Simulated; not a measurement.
# How long does CCSD(T) take for TiSi2?

TiSi2 has 3 atoms, and is taken here as neutral and with spin multiplicity 1. A run at the CCSD(T)/def2-TZVPD level (134 basis functions) took 26 s, on 4 threads of an Intel Xeon 6975P-C (Granite Rapids), building on an earlier run. Every run below took under a minute.

Neighbour distances: Ti–Si 2.32 Å, Si–Si 2.27 Å. Single points, computed with an electronic-structure code. Settings: no search from other starts. Each run used 4 threads of an Intel Xeon 6975P-C (Granite Rapids).

| Method | Basis | Energy (hartree) | Correlation energy (hartree) | HOMO–LUMO gap (eV) | Wall time | Notes |
| --- | --- | --- | --- | --- | --- | --- |
| PBE-D4 | def2-TZVPD (134 functions) | −1427.83319 | – | – | 0.75 s | started from an earlier run |
| r²SCAN-D4 | def2-TZVPD (134 functions) | −1428.23720 | – | 0.22 | 1.5 s | started from an earlier run |
| HF | 6-31G (53 functions) | −1425.95528 | – | 6.88 | 0.25 s |  |
| B3LYP-D4 | 6-31G (53 functions) | −1428.22491 | – | 1.84 | 0.55 s |  |
| HSE06-D4 | def2-TZVP (119 functions) | −1427.85555 | – | 1.57 | 1.0 s | started from an earlier run |
| PBE0-D4 | def2-TZVPD (134 functions) | −1427.87633 | – | 2.35 | 2.0 s | started from an earlier run |
| MP2 | def2-TZVP (119 functions) | −1426.66649 | −0.55457 | – | 1.4 s | 15 frozen orbitals; started from an earlier run |
| CCSD(T) | def2-TZVPD (134 functions) | −1426.74723 | −0.63391 | – | 26 s | 15 frozen orbitals; started from an earlier run |

No ratio to PBE-D4/def2-TZVPD is drawn for the higher levels, because of different settings or a start from an earlier run. The T1 diagnostic reaches 0.078, so coupled cluster is less dependable here than usual.

The CCSD(T)/def2-TZVPD run was launched with `dft run in.yaml --threads 4 --pin off --events-out ev --progress --plain --max-ram 3916MiB`.

Times are wall-clock times, each measured once on a shared host, where other jobs can slow it. The times of the program are those of a development build of December 2026. The results hold for the settings shown, and need not be converged.
